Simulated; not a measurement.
# LaAl15N15 at 4 levels of theory: results, times and hardware

The system is a supercell of composition LaAl15N15 with a charge of +3 per cell. A run at the HSE06 level (31 atoms, 1×1×1 shifted k mesh) finished in 14 s, on 8 threads of an Intel Xeon Platinum 8488C (Sapphire Rapids).

Cell: 31 atoms, edges of 6.260, 6.260 and 10.035 Å, angles of 90°, 90° and 120°, 10.98 Å³ per atom. Single points with forces, computed with an electronic-structure code. Settings: no spin polarisation. Each run used 8 threads of an Intel Xeon Platinum 8488C (Sapphire Rapids).

| Method | Basis | k mesh | Gap (eV) | Largest force (eV/Å) | Wall time |
| --- | --- | --- | --- | --- | --- |
| LDA | PAW (an earlier set), 420 eV | 1×1×1 shifted | 2.68 | 0.310 | 1.8 s |
| PBE | PAW (an earlier set), 420 eV | 2×2×2 shifted | 2.48 | 0.748 | 3.4 s |
| r²SCAN | PAW (an earlier set), 500 eV | 1×1×1 shifted | 3.10 | 0.195 | 3.8 s |
| HSE06 | PAW (an earlier set), 420 eV | 1×1×1 shifted | 3.92 | 0.219 | 14 s |

On like hardware and at like settings, HSE06 took about 7.8 times as long as LDA. No ratio to LDA is drawn for r²SCAN, since the runs differ in settings. The gap is 1.24 eV wider with HSE06 than with LDA.

The HSE06 run was launched with `dft run input.yaml --threads 8 --pin off --max-ram 18841MiB --backend cpu --events-out ev --progress --plain --runs-dir out`.

Times are wall-clock times, each measured once on a host shared with other jobs, which makes it rough. The program was a development build of December 2026, and later builds may differ in speed. Gaps lie between the cell's highest filled and lowest empty level on the k mesh. The 1×1×1 mesh is coarse, and a denser one would cost more. The results hold for the settings shown, and need not be converged.
